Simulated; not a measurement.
# C18H26Ge3 at 4 levels of theory: results, times and hardware

C18H26Ge3 has 47 atoms, and is taken here with a charge of −1 and with spin multiplicity 2. A run at the RPA@HF/def2-mTZVP level (528 basis functions) took 11 s, on one NVIDIA H100 GPU and 2 threads of an AMD EPYC 7R13 (Zen 3).

Neighbour distances: Ge–C 1.96 to 1.99 Å, C–C 1.37 to 1.46 Å, C–H 1.10 to 1.11 Å. Single points, run with an electronic-structure code. Settings: unrestricted; no search from other starts; density fitting. Each run used one NVIDIA H100 GPU and 2 threads of an AMD EPYC 7R13 (Zen 3).
- PBE-D4 (def2-TZVP, 858 functions; started from an earlier run): 11 s; energy −6931.01344 hartree
- HF (def2-TZVP, 858 functions; started from an earlier run): 13 s; energy −6923.06030 hartree
- PBE0-D4 (def2-TZVP, 858 functions): 15 s; energy −6931.25007 hartree
- RPA@HF (def2-mTZVP, 528 functions; 45 frozen orbitals): 11 s; energy −6926.31806 hartree, correlation energy −3.34824 hartree

No ratio to PBE-D4/def2-TZVP is drawn for PBE0-D4/def2-TZVP or RPA@HF/def2-mTZVP, since the runs differ in settings. The highest filled level lies above zero in at least one run, where the extra charge is then held only by the finite basis. ⟨S²⟩ of the unrestricted determinant reaches 1.75, against 0.75 for a pure spin state. A busy host probably lengthened the run of RPA@HF/def2-mTZVP.

The RPA@HF/def2-mTZVP run was launched with `dft run in.yaml --threads 2 --pin off --events-out ev --progress --plain --max-ram 32768MiB --backend cuda --devices 0, --max-vram 18GiB`.

Each time is the wall time of a single run on a host shared with other jobs, which makes it rough. Other jobs may have used the GPU too. The program was a development build of December 2026, and later builds may differ in speed. The results hold for the settings shown, and need not be converged.
